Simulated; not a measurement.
# Sr7Ti8TaO24 at 2 levels of theory: results, times and hardware

The system is a supercell of composition Sr7Ti8TaO24 with a charge of −1 per cell. A run at the HSE06 level (40 atoms, 1×1×1 shifted k mesh) needed 3.0 min, on 7 threads of an Arm Neoverse V2.

Starting cell: 40 atoms, edges of 7.783 Å, angles of 90°, 11.79 Å³ per atom. Relaxation of the atoms, computed with an electronic-structure code. Further output: populations. Settings: plane waves to 420 eV with PAW; a 1×1×1 shifted k mesh; no spin polarisation; symmetry off. PBEsol took 62 s on 7 threads of an Arm Neoverse V2. Result: gap 0.05 eV.

Cell: 40 atoms, edges of 7.783 Å, angles of 90°, 11.79 Å³ per atom. Its atoms' positions may differ from those above. Single point with forces, populations and analysis of states, run with an electronic-structure code. Settings: plane waves to 420 eV with PAW; a 1×1×1 shifted k mesh; no spin polarisation; symmetry off. HSE06 took 3.0 min on 7 threads of an Arm Neoverse V2. Result: gap 0.44 eV, largest force 0.827 eV/Å.

At one k point in this cell, the results of HSE06 may be off. The forces show that the atoms are well away from equilibrium.

The HSE06 run was launched with `dft run in.yaml --threads 7 --pin off --max-ram 13300MiB --runs-dir r --events-out ev --progress --plain`.

Each time is the wall time of a single run on a host shared with other jobs, which makes it rough. The times of the program are those of a development build of December 2026. Gaps lie between the cell's highest filled and lowest empty level on the k mesh. The 1×1×1 mesh is coarse, and a denser one would cost more. The results hold for the settings shown, and need not be converged.
